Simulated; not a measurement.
# Ta7BO19 at 3 levels of theory: results, times and hardware

The system is a supercell of composition Ta7BO19. A run at the HSE06 level (27 atoms, 1×1×1 shifted k mesh) needed 25 s, on one NVIDIA H100 GPU and 2 threads of an AMD EPYC 7R13 (Zen 3), building on an earlier run. Every run below took under a minute.

Cell: 27 atoms, edges of 12.505, 6.727 and 13.272 Å, angles of 68.6°, 30.1° and 81.3°, 18.07 Å³ per atom. Single points with forces, computed with an electronic-structure code. Settings: a 1×1×1 shifted k mesh; no spin polarisation. Each run used one NVIDIA H100 GPU and 2 threads of an AMD EPYC 7R13 (Zen 3).
- PBEsol (plane waves to 550 eV with PAW (an earlier set)): 8.3 s; gap 2.34 eV, largest force 0.014 eV/Å
- r²SCAN (plane waves to 500 eV with PAW (an earlier set)): 6.5 s; gap 2.74 eV, largest force 0.318 eV/Å
- HSE06 (plane waves to 420 eV with PAW (an earlier set); started from an earlier run; also populations and analysis of states): 25 s; gap 3.88 eV, largest force 0.730 eV/Å

No ratio to PBEsol is drawn for r²SCAN or HSE06, since the runs differ in settings.

Times are wall-clock times, each measured once on a host shared with other jobs, which makes it rough. Other jobs may have used the GPU too. The times of the program are those of a development build of December 2026. Gaps lie between the cell's highest filled and lowest empty level on the k mesh. The 1×1×1 mesh is coarse, and a denser one would cost more. Results belong to these settings; their convergence is not shown here.
